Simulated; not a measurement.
# B26As27: results and run times by method

The system is a supercell of composition B26As27 with a charge of −2 per cell. A run at the HSE06 level (53 atoms, 1×1×1 shifted k mesh) needed 29 s, on one NVIDIA H100 GPU and 2 threads of an AMD EPYC 7R13 (Zen 3).

Cell: 53 atoms, edges of 10.202 Å, angles of 60°, 14.17 Å³ per atom. Single points with forces, run with an electronic-structure code. Settings: spin-polarised; total moment held. Hardware for each run: one NVIDIA H100 GPU and 2 threads of an AMD EPYC 7R13 (Zen 3).
- PBE (plane waves to 420 eV with PAW (an earlier set); 2×2×2 shifted mesh): 12 s; no gap, largest force 0.484 eV/Å, net moment 1.00 μB
- r²SCAN (plane waves to 500 eV with PAW (an earlier set); 1×1×1 shifted mesh): 12 s; gap 0.43 eV, largest force 0.268 eV/Å, net moment 1.00 μB
- HSE06 (plane waves to 420 eV with PAW (an earlier set); 1×1×1 shifted mesh): 29 s; largest force 0.218 eV/Å

No ratio to PBE is drawn for r²SCAN or HSE06, since the runs differ in settings. At one k point in this cell, the results of HSE06 may be off.

Each time is the wall time of a single run on a shared host, where other jobs can slow it. Other jobs may have used the GPU too. The times of the program are those of a development build of December 2026. With spin, its times can include a search for a lower state. Gaps lie between the cell's highest filled and lowest empty level on the k mesh. The 1×1×1 mesh is coarse, and a denser one would cost more. The results hold for the settings shown, and need not be converged.
